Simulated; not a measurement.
# The cost of calculations on Al2B2H6

Al2B2H6 has 10 atoms, and is taken here as neutral and with spin multiplicity 1. A run at the CCSD(T)/def2-TZVPP level (230 basis functions) finished in 63 s, on 2 threads of an Arm Neoverse V1. Every run below took under five minutes.

Neighbour distances include: Al–Al 2.41 Å, Al–B 2.11 Å, B–B 1.58 Å, Al–H 1.58 to 1.78 Å. Single points, run with an electronic-structure code. Settings: def2-TZVPP (230 functions). Each one ran with 2 threads of an Arm Neoverse V1.

| Method | Energy (hartree) | Correlation energy (hartree) | HOMO–LUMO gap (eV) | Wall time | Notes |
| --- | --- | --- | --- | --- | --- |
| PBE-D4 | −537.74563 | – | – | 2.9 s |  |
| r²SCAN-D4 | −538.02137 | – | – | 6.5 s |  |
| B3LYP-D4 | −538.18341 | – | – | 3.9 s |  |
| PBE0-D4 | −537.80894 | – | 4.47 | 3.9 s |  |
| ωB97M-V | −538.02823 | – | – | 13 s |  |
| CCSD(T) | −537.08396 | −0.44594 | – | 63 s | 12 frozen orbitals |

On like hardware and at like settings, r²SCAN-D4 took about 2.3 times as long as PBE-D4, ωB97M-V about 4.5 times and CCSD(T) about 22 times.

The CCSD(T) run was launched with `dft run in.yaml --threads 2 --pin off --events-out ev --progress --plain --max-ram 4352MiB`.

Each time is the wall time of a single run on a host shared with other jobs, which makes it rough. The program was a development build of December 2026, and later builds may differ in speed. Unless noted, its times include a search for a lower state from other starts. Results belong to these settings; their convergence is not shown here.
